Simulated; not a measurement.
# Timings for C2H5NOSi: PBE, PBE0 and more

C2H5NOSi has 10 atoms, and is taken here with a charge of −1 and with spin multiplicity 2. A run at the PBE0-D4/def2-TZVPD level (239 basis functions) needed 48 s, on 4 threads of an Intel Xeon at 2.5 GHz, building on an earlier run. Every run below took under five minutes.

Neighbour distances include: Si–N 1.74 Å, Si–C 1.88 Å, C–O 1.18 Å, C–N 1.21 Å. Single points, computed with an electronic-structure code. Settings: def2-TZVPD (239 functions); unrestricted; no search from other starts; started from an earlier run. Hardware for each run: 4 threads of an Intel Xeon at 2.5 GHz.

| Method | Energy (hartree) | Wall time |
| --- | --- | --- |
| PBE-D4 | −498.42495 | 37 s |
| r²SCAN-D4 | −498.66900 | 65 s |
| PBE0-D4 | −498.44949 | 48 s |

No ratio to PBE-D4 is drawn for r²SCAN-D4 or PBE0-D4, because of a start from an earlier run. The highest filled level lies above zero in at least one run, where the extra charge is then held only by the finite basis.

The PBE0-D4 run was launched with `dft run in.yaml --threads 4 --pin off --events-out ev --progress --plain --max-ram 3916MiB`.

Each time is the wall time of a single run on a host shared with other jobs, which makes it rough. The program was a development build of December 2026, and later builds may differ in speed. The results hold for the settings shown, and need not be converged.
